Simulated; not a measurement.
The cost of calculations on LiAlSi2H3

LiAlSi2H3 has 7 atoms, and is taken here with a charge of −1 and with spin multiplicity 1. A run at the r²SCAN-D4/def2-SVPD level (108 basis functions) needed 3.6 s, on 2 threads of an Arm Neoverse V1. Every run below took under ten seconds.

Neighbour distances: Al–Si 2.33 to 2.36 Å, Li–Si 2.57 Å, Si–H 1.63 Å. No bond of normal length joins LiAlSi2H, H and H, which come within 2.14 Å. Single points, computed with an electronic-structure code. Each one ran with 2 threads of an Arm Neoverse V1.

Method     Basis                      Energy (hartree)  Wall time  Notes
r²SCAN-D4  def2-SVPD (108 functions)  −830.21745        3.6 s      no search from other starts
HF         STO-3G (35 functions)      −818.83266        0.38 s

No ratio is drawn from the two times, since the runs differ in settings.

The r²SCAN-D4/def2-SVPD run was launched with:
    dft run input.yaml --threads 2 --pin off --max-ram 4350MiB --events-out events.jsonl --progress --plain --runs-dir runs

Times are wall-clock times, each measured once on a host shared with other jobs, which makes it rough. The times of the program are those of a development build of December 2026. Unless noted, its times include a search for a lower state from other starts. The results hold for the settings shown, and need not be converged.
